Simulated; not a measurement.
# The cost of calculations on CuGeO

CuGeO (SMILES [Cu][O+]=[Ge]) has 3 atoms, and is taken here with a charge of +1 and with spin multiplicity 3, which need not be its ground state. A run at the CCSD(T)/def2-TZVPP level (143 basis functions) needed 96 s, on 2 threads of an Intel Xeon Platinum 8259CL (Cascade Lake). Every run below took under five minutes.

Neighbour distances: Ge–O 1.66 Å, Cu–O 1.87 Å. Single point, run with an electronic-structure code. Settings: def2-TZVPP (143 functions); unrestricted. CCSD(T) (15 frozen orbitals) took 96 s on 2 threads of an Intel Xeon Platinum 8259CL (Cascade Lake). Result: energy −3790.12155 hartree, correlation energy −1.12015 hartree.

Another geometry was used too. Neighbour distances: Ge–O 1.66 Å, Cu–O 1.82 Å. Single point, run with an electronic-structure code. Settings: def2-TZVPD (142 functions); unrestricted. PBE0 took 16 s on 2 threads of an Intel Xeon Platinum 8259CL (Cascade Lake). Result: energy −3791.87895 hartree.

The CCSD(T)/def2-TZVPP run was launched with `dft run input.yaml --threads 2 --pin off --max-ram 4350MiB --events-out events.jsonl --progress --plain --runs-dir runs`.

Times are wall-clock times, each measured once on a host shared with other jobs, which makes it rough. The times of the program are those of a development build of December 2026. Unless noted, its times include a search for a lower state from other starts. Results belong to these settings; their convergence is not shown here.
